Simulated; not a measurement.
# What r²SCAN and CCSD(T) cost for C5H7GeNO

C5H7GeNO (SMILES C=Cc1nc[c]([GeH3])o1) has 15 atoms, and is taken here as neutral and with spin multiplicity 1. A run at the CCSD(T)/def2-SVP level (165 basis functions) took 3.2 min, on 2 threads of an Arm Neoverse V1. Every run below took under five minutes.

Neighbour distances include: Ge–C 1.95 Å, C–O 1.36 to 1.37 Å, C–N 1.31 to 1.38 Å, C–C 1.34 to 1.45 Å. Single points, computed with an electronic-structure code. Hardware for each run: 2 threads of an Arm Neoverse V1.

| Method | Basis | Energy (hartree) | Correlation energy (hartree) | Wall time | Notes |
| --- | --- | --- | --- | --- | --- |
| MP2 | def2-TZVPP (363 functions) | −2399.64674 | −1.47519 | 52 s | 16 frozen orbitals |
| CCSD(T) | def2-SVP (165 functions) | −2398.85800 | −1.31681 | 3.2 min | 16 frozen orbitals |

No cost ratio is given, since the runs differ in settings.

Another geometry was used too. Neighbour distances include: Ge–C 1.92 Å, C–O 1.35 to 1.36 Å, C–N 1.31 to 1.35 Å, C–C 1.33 to 1.44 Å. Single point, computed with an electronic-structure code. Settings: def2-SVP (165 functions); no search from other starts. r²SCAN-D4 took 7.2 s on 2 threads of an Arm Neoverse V1. Result: energy −2400.99241 hartree, HOMO–LUMO gap 3.76 eV.

The CCSD(T)/def2-SVP run was launched with `dft run input.yaml --threads 2 --pin off --max-ram 5220MiB --events-out events.jsonl --progress --plain --runs-dir runs`.

Each time is the wall time of a single run on a host shared with other jobs, which makes it rough. The program was a development build of December 2026, and later builds may differ in speed. Unless noted, its times include a search for a lower state from other starts. The results hold for the settings shown, and need not be converged.
